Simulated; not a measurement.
# Timings for MgSiNH6: PBE, CCSD(T) and more

MgSiNH6 has 9 atoms, and is taken here with a charge of +1 and with spin multiplicity 1. A run at the CCSD(T)/def2-TZVPP level (189 basis functions) took 52 s, on 2 threads of an Arm Neoverse V2.

Neighbour distances: Mg–Si 3.10 Å, Si–N 1.98 Å, Si–H 1.47 Å, N–H 1.02 Å. Single points, computed with an electronic-structure code. Settings: def2-TZVPP (189 functions). Each one ran with 2 threads of an Arm Neoverse V2.

| Method | Energy (hartree) | Correlation energy (hartree) | HOMO–LUMO gap (eV) | Wall time | Notes |
| --- | --- | --- | --- | --- | --- |
| PBE-D4 | −547.38495 | – | – | 2.1 s |  |
| r²SCAN-D4 | −547.63705 | – | – | 4.2 s |  |
| B3LYP-D4 | −547.79014 | – | – | 2.5 s |  |
| PBE0-D4 | −547.43801 | – | 3.76 | 2.7 s |  |
| ωB97M-V | −547.65804 | – | – | 9.0 s |  |
| CCSD(T) | −546.91361 | −0.60815 | – | 52 s | 7 frozen orbitals |

With matching settings and hardware, r²SCAN-D4 took about 1.9 times as long as PBE-D4, ωB97M-V about 4.2 times and CCSD(T) about 24 times.

The CCSD(T) run was launched with `dft run in.yaml --threads 2 --pin off --events-out ev --progress --plain --max-ram 4352MiB`.

Each time is the wall time of a single run on a shared host, where other jobs can slow it. The times of the program are those of a development build of December 2026. Unless noted, its times include a search for a lower state from other starts. Results belong to these settings; their convergence is not shown here.
